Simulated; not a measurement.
# How long does CCSD(T) take for C3H8InSb?

C3H8InSb has 13 atoms, and is taken here as neutral and with spin multiplicity 1. A run at the CCSD(T)/def2-SVP level (134 basis functions) took 23 s, on 4 threads of an Intel Xeon Platinum 8488C (Sapphire Rapids).

Neighbour distances include: In–Sb 3.23 Å, C–Sb 2.24 to 2.32 Å, In–C 2.15 Å, C–C 1.44 to 1.51 Å. Single points, run with an electronic-structure code. Settings: core potential. Each run used 4 threads of an Intel Xeon Platinum 8488C (Sapphire Rapids).

| Method | Basis | Energy (hartree) | Correlation energy (hartree) | HOMO–LUMO gap (eV) | Dipole (D) | Wall time | Notes |
| --- | --- | --- | --- | --- | --- | --- | --- |
| LDA | def2-TZVPP (305 functions) | −547.69743 | – | 3.41 | – | 2.1 s |  |
| revPBE-D4 | def2-TZVPP (305 functions) | −549.60470 | – | 3.48 | – | 3.0 s |  |
| B97M-V | def2-TZVPP (305 functions) | −549.51710 | – | 3.60 | – | 10 s |  |
| r²SCAN-D4 | def2-TZVPP (305 functions) | −549.60305 | – | 3.84 | 1.74 | 6.0 s | also forces |
| HSE06-D4 | def2-TZVPP (305 functions) | −549.36518 | – | 4.22 | – | 6.5 s |  |
| PBE0-D4 | def2-TZVPP (305 functions) | −549.37649 | – | 4.94 | – | 4.7 s |  |
| r²SCANh-D4 | def2-TZVPP (305 functions) | −549.57181 | – | 4.39 | – | 6.5 s |  |
| PBE-QIDH | def2-TZVPP (305 functions) | −548.94675 | – | – | – | 12 s | 11 frozen orbitals |
| MP2 | def2-TZVPP (305 functions) | −547.88035 | −1.18092 | – | – | 10 s | 11 frozen orbitals |
| RPA@PBE | def2-TZVPP (305 functions) | −548.42466 | −1.79481 | – | – | 13 s | 11 frozen orbitals |
| CCSD(T) | def2-SVP (134 functions) | −547.28206 | −0.73053 | – | – | 23 s | 11 frozen orbitals |

At the same numerical settings on the same kind of machine, PBE-QIDH/def2-TZVPP took about 5.8 times as long as LDA/def2-TZVPP, MP2/def2-TZVPP about 4.9 times and RPA@PBE/def2-TZVPP about 6.3 times. No ratio to LDA/def2-TZVPP is drawn for r²SCAN-D4/def2-TZVPP or CCSD(T)/def2-SVP, since the runs differ in settings.

The CCSD(T)/def2-SVP run was launched with `dft run in.yaml --threads 4 --pin off --events-out ev --progress --plain --max-ram 10444MiB`.

Each time is the wall time of a single run on a host shared with other jobs, which makes it rough. The times of the program are those of a development build of December 2026. Unless noted, its times include a search for a lower state from other starts. The results hold for the settings shown, and need not be converged.
